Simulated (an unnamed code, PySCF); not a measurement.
# C2H7NSi at 12 levels of theory: results, times and hardware

C2H7NSi (SMILES CN=C[SiH3]) has 11 atoms, and is taken here as neutral and with spin multiplicity 1. A run at the CCSD(T)/def2-TZVPP level (233 basis functions) needed 8.3 min in the unnamed code, on 2 threads of an Arm Neoverse V1.

Neighbour distances: Si–C 1.90 Å, C–N 1.27 to 1.44 Å, Si–H 1.49 Å, C–H 1.09 to 1.10 Å. Single points, computed with the unnamed code. Each one ran with 2 threads of an Arm Neoverse V1.

| Method | Basis | Energy (hartree) | Correlation energy (hartree) | HOMO–LUMO gap (eV) | Dipole (D) | Wall time | Notes |
| --- | --- | --- | --- | --- | --- | --- | --- |
| BLYP-D4 | def2-TZVPP (233 functions) | −424.64069 | – | 3.59 | – | 3.0 s |  |
| revPBE-D4 | def2-TZVPP (233 functions) | −424.61128 | – | 3.58 | – | 2.8 s |  |
| B97M-V | def2-TZVPP (233 functions) | −424.60396 | – | 4.20 | – | 15 s |  |
| r²SCAN-D4 | def2-TZVPP (233 functions) | −424.57800 | – | 3.98 | 0.97 | 7.5 s | also forces |
| CAM-B3LYP-D4 | def2-TZVPP (233 functions) | −424.62700 | – | 8.52 | – | 4.7 s |  |
| HSE06-D4 | def2-TZVPP (233 functions) | −424.38922 | – | 5.17 | – | 4.1 s |  |
| PBE0-D4 | def2-TZVPP (233 functions) | −424.40423 | – | 5.96 | – | 3.8 s |  |
| B2PLYP | def2-TZVPP (233 functions) | −424.44546 | – | – | – | 8.5 s | 8 frozen orbitals |
| MP2 | def2-QZVPP (451 functions) | −423.94055 | −0.71082 | – | – | 33 s | 8 frozen orbitals |
| RPA@PBE | def2-TZVPP (233 functions) | −424.31131 | −1.14770 | – | – | 7.5 s | 8 frozen orbitals |
| CCSD(T) | def2-TZVPP (233 functions) | −423.95670 | −0.74234 | – | – | 8.3 min | 8 frozen orbitals |

At the same numerical settings on the same kind of machine, B2PLYP/def2-TZVPP took about 2.9 times as long as BLYP-D4/def2-TZVPP, RPA@PBE/def2-TZVPP about 2.5 times and CCSD(T)/def2-TZVPP about 170 times. No ratio to BLYP-D4/def2-TZVPP is drawn for r²SCAN-D4/def2-TZVPP or MP2/def2-QZVPP, since the runs differ in settings.

Another geometry was used too. Neighbour distances: Si–C 1.89 Å, C–N 1.26 to 1.44 Å, Si–H 1.46 to 1.47 Å, C–H 1.09 to 1.10 Å. Single point, run with PySCF 2.14.0. Settings: def2-TZVP (172 functions). G₀W₀@PBE result: HOMO–LUMO gap 9.37 eV.

The GW gap is that between quasiparticle levels.

The CCSD(T)/def2-TZVPP run was launched with `dft run in.yaml --threads 2 --pin off --events-out ev --progress --plain --max-ram 4352MiB`.

Each time is the wall time of a single run on a host shared with other jobs, which makes it rough. The times of the unnamed code are those of a development build of December 2026. Unless noted, its times include a search for a lower state from other starts. The results hold for the settings shown, and need not be converged.
